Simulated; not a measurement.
# C26H12F6S6 at 2 levels of theory: results, times and hardware

C26H12F6S6 has 50 atoms, and is taken here with a charge of −1 and with spin multiplicity 2. A run at the PBE0-D4/def2-SVP level (616 basis functions) took 8.5 s, on one NVIDIA H100 GPU and 2 threads of an AMD EPYC 7R13 (Zen 3). Every run below took under ten seconds.

Neighbour distances: C–S 1.74 to 1.75 Å, C–F 1.35 to 1.36 Å, C–C 1.38 to 1.50 Å, C–H 1.10 Å. Single points, computed with an electronic-structure code. Settings: def2-SVP (616 functions); unrestricted; no search from other starts; density fitting. Each run used one NVIDIA H100 GPU and 2 threads of an AMD EPYC 7R13 (Zen 3).
- PBE-D4 (started from an earlier run): 6.0 s; energy −3981.67568 hartree
- PBE0-D4: 8.5 s; energy −3981.89702 hartree

No ratio is drawn from the two times, since the runs differ in settings.

The PBE0-D4 run was launched with `dft run in.yaml --threads 2 --pin off --events-out ev --progress --plain --max-ram 20480MiB --backend cuda --devices 0, --max-vram 18GiB`.

Each time is the wall time of a single run on a shared host, where other jobs can slow it. Other jobs may have used the GPU too. The program was a development build of December 2026, and later builds may differ in speed. Results belong to these settings; their convergence is not shown here.
